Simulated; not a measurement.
# ZrH4SO3 at 2 levels of theory: results, times and hardware

ZrH4SO3 (SMILES [OH][Zr]([OH])([OH])[SH]) has 9 atoms, and is taken here as neutral and with spin multiplicity 3, which need not be its ground state. A run at the PBE0/def2-TZVPD level (242 basis functions) needed 44 s, on 2 threads of an Arm Neoverse V2.

Neighbour distances: Zr–S 2.48 Å, Zr–O 1.91 Å, S–H 1.35 Å, O–H 0.96 Å. Single point, run with an electronic-structure code. Settings: def2-TZVPD (242 functions); unrestricted; core potential. PBE0 took 44 s on 2 threads of an Arm Neoverse V2. Result: energy −673.12258 hartree.

Another geometry was used too. Neighbour distances: Zr–S 2.45 Å, Zr–O 1.87 to 1.88 Å, S–H 1.35 Å, O–H 0.96 to 0.97 Å. Single point, run with an electronic-structure code. Settings: def2-SVP (111 functions); unrestricted; no search from other starts; core potential. r²SCAN-D4 took 4.8 s on 2 threads of an Arm Neoverse V2. Result: energy −672.96051 hartree.

The PBE0/def2-TZVPD run was launched with `dft run input.yaml --threads 2 --pin off --max-ram 5220MiB --events-out events.jsonl --progress --plain --runs-dir runs`.

Times are wall-clock times, each measured once on a shared host, where other jobs can slow it. The program was a development build of December 2026, and later builds may differ in speed. Unless noted, its times include a search for a lower state from other starts. Results belong to these settings; their convergence is not shown here.
